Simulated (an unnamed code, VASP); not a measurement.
# Timings for Cd2SbAs3: r²SCAN

The system is a crystal of composition Cd2SbAs3. A relaxation of cell and atoms at the r²SCAN+rVV10 level (6 atoms, 6×6×2 k mesh) needed 40 min in VASP, with 1 MPI rank on an Intel Xeon.

Starting cell: 6 atoms, space group P-3m1, edges of 3.945, 3.945 and 9.852 Å, angles of 90°, 90° and 120°, 22.13 Å³ per atom. Relaxation of cell and atoms, computed with VASP 6.6.1. Settings: plane waves to 550 eV with PAW (As, Cd, Sb); a 6×6×2 k mesh; no spin polarisation. r²SCAN+rVV10 took 40 min with 1 MPI rank on an Intel Xeon. Result: relaxed volume 22.55 Å³/atom, no gap.

The time of r²SCAN+rVV10 includes a first relaxation with PBE, which took 5.3 min.

Starting cell: 6 atoms, space group P-3m1, edges of 4.164, 4.164 and 10.298 Å, angles of 90°, 90° and 120°, 25.77 Å³ per atom. Relaxation of cell and atoms, computed with the unnamed code. Settings: plane waves to 420 eV with PAW; a 6×6×2 k mesh; no spin polarisation; PBEsol. Result: relaxed volume 22.13 Å³/atom, no gap.

Each step of the r²SCAN+rVV10 run was launched with `mpirun -np 1 vasp_std > vasp.out`.

Times are wall-clock times, each measured once on a shared host, where other jobs can slow it. The unnamed code was a development build of December 2026. Results belong to these settings; their convergence is not shown here.
